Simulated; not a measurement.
How long does MP2 take for C8H10N2Ni?

C8H10N2Ni has 21 atoms, and is taken here as neutral and with spin multiplicity 3, which need not be its ground state. A run at the MP2/def2-SVP level (221 basis functions) took 7.5 s, on 4 threads of an AMD EPYC 9R45 (Zen 5), building on an earlier run. Every run below took under five minutes.

Neighbour distances include: Ni–N 1.92 Å, Ni–C 1.85 Å, C–N 1.33 to 1.44 Å, C–C 1.22 to 1.40 Å. Single points, computed with an electronic-structure code. Settings: unrestricted; no search from other starts; started from an earlier run. Each one ran with 4 threads of an AMD EPYC 9R45 (Zen 5).

Method     Basis                      Energy (hartree)  Correlation energy (hartree)  Wall time  Notes
PBE-D4     def2-TZVP (415 functions)  −1927.96239       –                             10 s
revPBE-D4  def2-TZVP (415 functions)  −1928.56391       –                             11 s
B97M-V     def2-TZVP (415 functions)  −1928.36727       –                             69 s
r²SCAN-D4  def2-TZVP (415 functions)  −1928.45408       –                             65 s
HF         STO-3G (78 functions)      −1902.54893       –                             2.9 s
PBE0-D4    def2-TZVP (415 functions)  −1927.94642       –                             2.6 min
MP2        def2-SVP (221 functions)   −1925.51690       −1.74745                      7.5 s      15 frozen orbitals

No ratio to PBE-D4/def2-TZVP is drawn for the higher levels, because of different settings or a start from an earlier run. ⟨S²⟩ of the unrestricted determinant reaches 3.22, against 2.00 for a pure spin state.

The MP2/def2-SVP run was launched with:
    dft run in.yaml --threads 4 --pin off --events-out ev --progress --plain --max-ram 9574MiB

Times are wall-clock times, each measured once on a host shared with other jobs, which makes it rough. The times of the program are those of a development build of December 2026. The results hold for the settings shown, and need not be converged.
